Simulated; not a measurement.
# How long does HSE06 take for Zr7InO15?

The system is a supercell of composition Zr7InO15 with a charge of −1 per cell. A run at the HSE06 level (23 atoms, 1×1×1 shifted k mesh) took 11 s, on 8 threads of an Arm Neoverse V2, building on an earlier run.

Cell: 23 atoms, edges of 7.511, 6.818 and 7.376 Å, angles of 63.8°, 65.7° and 61.7°, 12.54 Å³ per atom. Single points with forces, computed with an electronic-structure code. Settings: a 1×1×1 shifted k mesh; no spin polarisation. Each run used 8 threads of an Arm Neoverse V2.
- PBE (plane waves to 550 eV with PAW (an earlier set)): 1.9 s; gap 2.67 eV, largest force 0.022 eV/Å
- r²SCAN (plane waves to 500 eV with PAW (an earlier set)): 2.5 s; gap 3.02 eV, largest force 0.295 eV/Å
- HSE06 (plane waves to 420 eV with PAW (an earlier set); started from an earlier run; also populations and analysis of states): 11 s; gap 3.77 eV, largest force 0.409 eV/Å

No ratio to PBE is drawn for r²SCAN or HSE06, since the runs differ in settings. At one k point in this cell, the results of HSE06 may be off.

The HSE06 run was launched with `dft run input.yaml --threads 8 --pin off --max-ram 18841MiB --backend cpu --events-out ev --progress --plain --runs-dir out`.

Times are wall-clock times, each measured once on a host shared with other jobs, which makes it rough. The program was a development build of December 2026, and later builds may differ in speed. Gaps lie between the cell's highest filled and lowest empty level on the k mesh. The 1×1×1 mesh is coarse, and a denser one would cost more. Results belong to these settings; their convergence is not shown here.
